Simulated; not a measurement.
# How long does MP2 take for MnCl4?

MnCl4 has 5 atoms, and is taken here with a charge of −1 and with spin multiplicity 3, which need not be its ground state. A run at the MP2/def2-TZVPD level (232 basis functions) took 26 s, on 4 threads of an Arm Neoverse V1, building on an earlier run. Every run below took under five minutes.

Neighbour distances: Mn–Cl 2.22 to 2.23 Å. Single points, computed with an electronic-structure code. Settings: def2-TZVPD (232 functions); unrestricted; no search from other starts; started from an earlier run. Hardware for each run: 4 threads of an Arm Neoverse V1.

| Method | Energy (hartree) | Correlation energy (hartree) | Wall time | Notes |
| --- | --- | --- | --- | --- |
| PBE-D4 | −2991.17613 | – | 16 s |  |
| revPBE-D4 | −2991.72494 | – | 16 s |  |
| r²SCAN-D4 | −2992.01419 | – | 43 s |  |
| HF | −2988.04375 | – | 40 s |  |
| CAM-B3LYP-D4 | −2992.25021 | – | 53 s |  |
| PBE0-D4 | −2991.31012 | – | 45 s |  |
| ωB97M-V | −2991.95779 | – | 2.9 min |  |
| MP2 | −2989.22083 | −1.17708 | 26 s | 25 frozen orbitals |

No ratio to PBE-D4 is drawn for the higher levels, because of a start from an earlier run. ⟨S²⟩ of the unrestricted determinant reaches 3.01, against 2.00 for a pure spin state.

The MP2 run was launched with `dft run in.yaml --threads 4 --pin off --events-out ev --progress --plain --max-ram 8704MiB`.

Each time is the wall time of a single run on a host shared with other jobs, which makes it rough. The times of the program are those of a development build of December 2026. The results hold for the settings shown, and need not be converged.
